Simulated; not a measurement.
# C4H11Ga: results and run times by method

C4H11Ga (SMILES CC(C)[CH2][GaH2]) has 16 atoms, and is taken here as neutral and with spin multiplicity 1. A run at the CCSD(T)/def2-SVP level (143 basis functions) finished in 21 s, on 4 threads of an Arm Neoverse V2. Every run below took under a minute.

Neighbour distances: Ga–C 1.98 Å, C–C 1.52 to 1.53 Å, Ga–H 1.58 Å, C–H 1.09 to 1.10 Å. Single points, run with an electronic-structure code. Each run used 4 threads of an Arm Neoverse V2.

| Method | Basis | Energy (hartree) | Correlation energy (hartree) | HOMO–LUMO gap (eV) | Dipole (D) | Wall time | Notes |
| --- | --- | --- | --- | --- | --- | --- | --- |
| LDA | def2-TZVPP (326 functions) | −2079.37908 | – | 3.97 | – | 1.9 s |  |
| revPBE-D4 | def2-TZVPP (326 functions) | −2083.78573 | – | 4.23 | – | 2.9 s |  |
| B97M-V | def2-TZVPP (326 functions) | −2083.58264 | – | 4.52 | – | 14 s |  |
| r²SCAN-D4 | def2-TZVPP (326 functions) | −2083.83002 | – | 4.66 | 1.04 | 7.5 s | also forces |
| CAM-B3LYP-D4 | def2-TZVPP (326 functions) | −2083.97362 | – | 8.36 | – | 6.0 s |  |
| HSE06-D4 | def2-TZVPP (326 functions) | −2083.48539 | – | 5.38 | – | 5.5 s |  |
| PBE0-D4 | def2-TZVPP (326 functions) | −2083.49756 | – | 6.14 | – | 4.9 s |  |
| B2PLYP | def2-TZVPP (326 functions) | −2083.41553 | – | – | – | 9.5 s | 13 frozen orbitals |
| MP2 | def2-TZVPP (326 functions) | −2082.11118 | −0.94855 | – | – | 6.5 s | 13 frozen orbitals |
| RPA@PBE | def2-TZVPP (326 functions) | −2082.68501 | −1.58949 | – | – | 8.5 s | 13 frozen orbitals |
| CCSD(T) | def2-SVP (143 functions) | −2081.63137 | −0.88676 | – | – | 21 s | 13 frozen orbitals |

On like hardware and at like settings, B2PLYP/def2-TZVPP took about 5.0 times as long as LDA/def2-TZVPP, MP2/def2-TZVPP about 3.4 times and RPA@PBE/def2-TZVPP about 4.5 times. No ratio to LDA/def2-TZVPP is drawn for r²SCAN-D4/def2-TZVPP or CCSD(T)/def2-SVP, since the runs differ in settings.

The CCSD(T)/def2-SVP run was launched with `dft run in.yaml --threads 4 --pin off --events-out ev --progress --plain --max-ram 10444MiB`.

Each time is the wall time of a single run on a host shared with other jobs, which makes it rough. The times of the program are those of a development build of December 2026. Unless noted, its times include a search for a lower state from other starts. Results belong to these settings; their convergence is not shown here.
